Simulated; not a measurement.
# The cost of calculations on WIF3

The system is a crystal of composition WIF3. A run at the r²SCAN level (10 atoms, 6×6×4 k mesh) needed 2.7 min, on 1 thread of an Intel Xeon 6975P-C (Granite Rapids). Every run below took under five minutes.

Cell: 10 atoms, space group P4/nmm, edges of 5.738, 5.738 and 8.160 Å, angles of 90°, 26.86 Å³ per atom. Single points with forces, stress and populations, run with an electronic-structure code. Settings: spin-polarised. Each one ran with 1 thread of an Intel Xeon 6975P-C (Granite Rapids).
- PBE (plane waves to 420 eV with PAW; 4×4×4 mesh): 39 s; no gap, pressure 0.1 GPa, largest force 0.023 eV/Å, net moment 3.74 μB
- r²SCAN (plane waves to 500 eV with PAW; 6×6×4 mesh): 2.7 min; no gap, pressure −1.3 GPa, largest force 0.443 eV/Å, net moment 4.00 μB

No cost ratio is given, since the runs differ in settings.

The r²SCAN run was launched with `dft run input.yaml --threads 1 --pin off --max-ram 2560MiB --backend cpu --events-out ev --progress --plain --runs-dir out`.

Times are wall-clock times, each measured once on a host shared with other jobs, which makes it rough. The program was a development build of December 2026, and later builds may differ in speed. With spin, its times can include a search for a lower state. Some runs may not have reached the lowest state. The results hold for the settings shown, and need not be converged.
